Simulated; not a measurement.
# What PBE and CCSD(T) cost for Si2H3O2Cl2F

Si2H3O2Cl2F (SMILES O[SiH](O)[Si](F)(Cl)Cl) has 10 atoms, and is taken here as neutral and with spin multiplicity 1. A run at the CCSD(T)/def2-TZVPP level (303 basis functions) took 7.0 s, on one NVIDIA H100 GPU and 2 threads of an AMD EPYC 7R13 (Zen 3).

Neighbour distances include: Si–Cl 2.04 Å, Si–Si 2.34 Å, Si–F 1.59 Å, Si–O 1.63 to 1.64 Å. Single points, computed with an electronic-structure code. Each one ran with one NVIDIA H100 GPU and 2 threads of an AMD EPYC 7R13 (Zen 3).

| Method | Basis | Energy (hartree) | Correlation energy (hartree) | HOMO–LUMO gap (eV) | Dipole (D) | Wall time | Notes |
| --- | --- | --- | --- | --- | --- | --- | --- |
| PBE-D4 | def2-TZVPP (303 functions) | −1751.00962 | – | 5.42 | 3.40 | 3.3 s | also forces |
| r²SCAN-D4 | def2-TZVPP (303 functions) | −1751.70905 | – | 6.01 | 3.48 | 5.5 s | also forces |
| B3LYP-D4 | def2-TZVPP (303 functions) | −1752.01181 | – | 7.19 | 3.51 | 5.5 s | also forces |
| PBE0-D4 | def2-TZVPP (303 functions) | −1751.13727 | – | 7.56 | – | 7.0 s |  |
| ωB97X-V | def2-TZVPP (303 functions) | −1751.61389 | – | 11.94 | – | 6.5 s |  |
| B2PLYP | def2-TZVPP (303 functions) | −1751.28470 | – | – | – | 4.8 s | 23 frozen orbitals |
| MP2 | def2-QZVPP (541 functions) | −1749.74015 | −1.45379 | – | – | 5.5 s | 23 frozen orbitals |
| CCSD(T) | def2-TZVPP (303 functions) | −1749.65949 | −1.42937 | – | – | 7.0 s | 23 frozen orbitals |

No ratio to PBE-D4/def2-TZVPP is drawn for the higher levels, because of different settings or a GPU on a shared host.

The CCSD(T)/def2-TZVPP run was launched with `dft run in.yaml --threads 2 --pin off --events-out ev --progress --plain --max-ram 32768MiB --backend cuda --devices 0, --max-vram 18GiB`.

Times are wall-clock times, each measured once on a shared host, where other jobs can slow it. Other jobs may have used the GPU too. The times of the program are those of a development build of December 2026. Unless noted, its times include a search for a lower state from other starts. The results hold for the settings shown, and need not be converged.
